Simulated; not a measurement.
The cost of calculations on C2H7InSi

C2H7InSi (SMILES [InH2][CH]1C[SiH2]1) has 11 atoms, and is taken here as neutral and with spin multiplicity 1. A run at the CCSD(T)/def2-TZVPP level (252 basis functions) took 4.7 min, on 4 threads of an Arm Neoverse N1.

Neighbour distances include: In–C 2.12 Å, Si–C 1.84 to 1.86 Å, C–C 1.54 Å, In–H 1.72 to 1.73 Å. Single points, computed with an electronic-structure code. Settings: core potential. Each run used 4 threads of an Arm Neoverse N1.

Method     Basis                       Energy (hartree)  Correlation energy (hartree)  HOMO–LUMO gap (eV)  Dipole (D)  Wall time  Notes
PBE-D4     def2-TZVPP (252 functions)  −559.75753        –                             3.42                0.89        4.9 s      also forces
r²SCAN-D4  def2-TZVPP (252 functions)  −560.01097        –                             3.85                0.85        10 s       also forces
PBE0-D4    def2-TZVPP (252 functions)  −559.79976        –                             5.12                –           6.0 s
ωB97M-V    def2-TZVPP (252 functions)  −559.88859        –                             8.61                0.73        23 s       also forces
ωB97X-V    def2-TZVPP (252 functions)  −559.92745        –                             9.02                –           16 s
B2PLYP     def2-TZVPP (252 functions)  −559.59698        –                             –                   –           11 s       11 frozen orbitals
MP2        def2-QZVPP (476 functions)  −558.90675        −0.98259                      –                   –           39 s       11 frozen orbitals
CCSD(T)    def2-TZVPP (252 functions)  −558.74123        −0.83117                      –                   –           4.7 min    11 frozen orbitals

On like hardware and at like settings, r²SCAN-D4/def2-TZVPP took about 2.1 times as long as PBE-D4/def2-TZVPP, and ωB97M-V/def2-TZVPP about 4.7 times. No ratio to PBE-D4/def2-TZVPP is drawn for the other higher levels, since the runs differ in settings.

The CCSD(T)/def2-TZVPP run was launched with:
    dft run in.yaml --threads 4 --pin off --events-out ev --progress --plain --max-ram 10444MiB

Each time is the wall time of a single run on a shared host, where other jobs can slow it. The times of the program are those of a development build of December 2026. Unless noted, its times include a search for a lower state from other starts. The results hold for the settings shown, and need not be converged.
